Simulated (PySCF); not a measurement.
# C6H10N2Se at 2 levels of theory: results, times and hardware

C6H10N2Se (SMILES CCCc1nc[se]c1N) has 19 atoms, and is taken here as neutral and with spin multiplicity 1. An NMR calculation at the PBE0/6-31G* level (164 basis functions) needed 27 s in PySCF, on 1 thread of an Arm Neoverse V1. Every run below took under a minute.

Neighbour distances include: C–Se 1.89 to 1.90 Å, C–N 1.27 to 1.38 Å, C–C 1.37 to 1.53 Å, N–H 1.01 Å. NMR calculations, run with PySCF 2.14.0 (with in-house routines). Settings: density fitting. Each one ran with 1 thread of an Arm Neoverse V1.

| Method | Basis | Mean C shielding (ppm) | Mean H shielding (ppm) | HOMO–LUMO gap (eV) | Wall time |
| --- | --- | --- | --- | --- | --- |
| LDA | def2-SVP (194 functions) | 110.8 | 28.74 | 3.49 | 40 s |
| PBE0 | 6-31G* (164 functions) | 115.5 | 29.74 | 5.36 | 27 s |

No cost ratio is given, since the runs differ in settings.

Times are wall-clock times, each measured once on a host shared with other jobs, which makes it rough. Results belong to these settings; their convergence is not shown here.
